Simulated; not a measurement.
# LiSiNHTe at 2 levels of theory: results, times and hardware

LiSiNHTe has 5 atoms, and is taken here as neutral and with spin multiplicity 2. A run at the r²SCAN-D4/def2-SVP level (72 basis functions) finished in 6.9 s, on 1 thread of an Arm Neoverse V1. Every run below took under ten seconds.

Neighbour distances include: Si–Te 2.46 Å, Li–Te 2.83 Å, Si–N 1.61 Å, Li–Si 2.78 Å. Single points, run with an electronic-structure code. Settings: unrestricted. Each run used 1 thread of an Arm Neoverse V1.

| Method | Basis | Energy (hartree) | Wall time | Notes |
| --- | --- | --- | --- | --- |
| r²SCAN-D4 | def2-SVP (72 functions) | −620.29940 | 6.9 s | no search from other starts; core potential |
| HF | STO-3G (47 functions) | −6894.44253 | 3.9 s |  |

No cost ratio is given, since the runs differ in settings. ⟨S²⟩ of the unrestricted determinant reaches 1.10, against 0.75 for a pure spin state.

The r²SCAN-D4/def2-SVP run was launched with `dft run input.yaml --threads 1 --pin off --max-ram 2610MiB --events-out events.jsonl --progress --plain --runs-dir runs`.

Times are wall-clock times, each measured once on a host shared with other jobs, which makes it rough. The program was a development build of December 2026, and later builds may differ in speed. Unless noted, its times include a search for a lower state from other starts. The results hold for the settings shown, and need not be converged.
